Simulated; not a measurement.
# Timings for Al12P11F3: PBE and PBE0

Al12P11F3 has 26 atoms, and is taken here with a charge of −1 and with spin multiplicity 2. A run at the PBE0-D4/def2-SVP level (456 basis functions) needed 13 s, on one NVIDIA H100 GPU and 2 threads of an AMD EPYC 7R13 (Zen 3), building on an earlier run. Every run below took under a minute.

Neighbour distances: Al–P 2.18 to 2.73 Å, Al–Al 2.74 to 3.02 Å, Al–F 1.68 to 1.94 Å. Single points, computed with an electronic-structure code. Settings: def2-SVP (456 functions); unrestricted; no search from other starts; density fitting; started from an earlier run. Hardware for each run: one NVIDIA H100 GPU and 2 threads of an AMD EPYC 7R13 (Zen 3).

| Method | Energy (hartree) | Wall time |
| --- | --- | --- |
| PBE-D4 | −6958.87907 | 11 s |
| PBE0-D4 | −6959.45513 | 13 s |

No ratio is drawn from the two times, because of a start from an earlier run.

The PBE0-D4 run was launched with `dft run in.yaml --threads 2 --pin off --events-out ev --progress --plain --max-ram 32768MiB --backend cuda --devices 0, --max-vram 18GiB`.

Times are wall-clock times, each measured once on a host shared with other jobs, which makes it rough. Other jobs may have used the GPU too. The program was a development build of December 2026, and later builds may differ in speed. Results belong to these settings; their convergence is not shown here.
